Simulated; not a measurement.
# Timings for CH4AlOSi: HF and r²SCAN

CH4AlOSi (SMILES [CH]=[SiH][O][AlH2]) has 8 atoms, and is taken here as neutral and with spin multiplicity 2. A run at the r²SCAN-D4/def2-SVP level (84 basis functions) took 10 s, on 2 threads of an Arm Neoverse V1. Every run below took under a minute.

Neighbour distances include: Si–O 1.64 Å, Al–O 1.66 Å, Si–C 1.77 Å, Si–H 1.47 Å. Single points, computed with an electronic-structure code. Settings: unrestricted. Hardware for each run: 2 threads of an Arm Neoverse V1.

| Method | Basis | Energy (hartree) | Wall time | Notes |
| --- | --- | --- | --- | --- |
| r²SCAN-D4 | def2-SVP (84 functions) | −647.20128 | 10 s | no search from other starts |
| HF | STO-3G (32 functions) | −638.06288 | 0.56 s |  |

No ratio is drawn from the two times, since the runs differ in settings. ⟨S²⟩ of the unrestricted determinant reaches 1.44, against 0.75 for a pure spin state.

The r²SCAN-D4/def2-SVP run was launched with `dft run input.yaml --threads 2 --pin off --max-ram 4350MiB --events-out events.jsonl --progress --plain --runs-dir runs`.

Times are wall-clock times, each measured once on a host shared with other jobs, which makes it rough. The program was a development build of December 2026, and later builds may differ in speed. Unless noted, its times include a search for a lower state from other starts. Results belong to these settings; their convergence is not shown here.
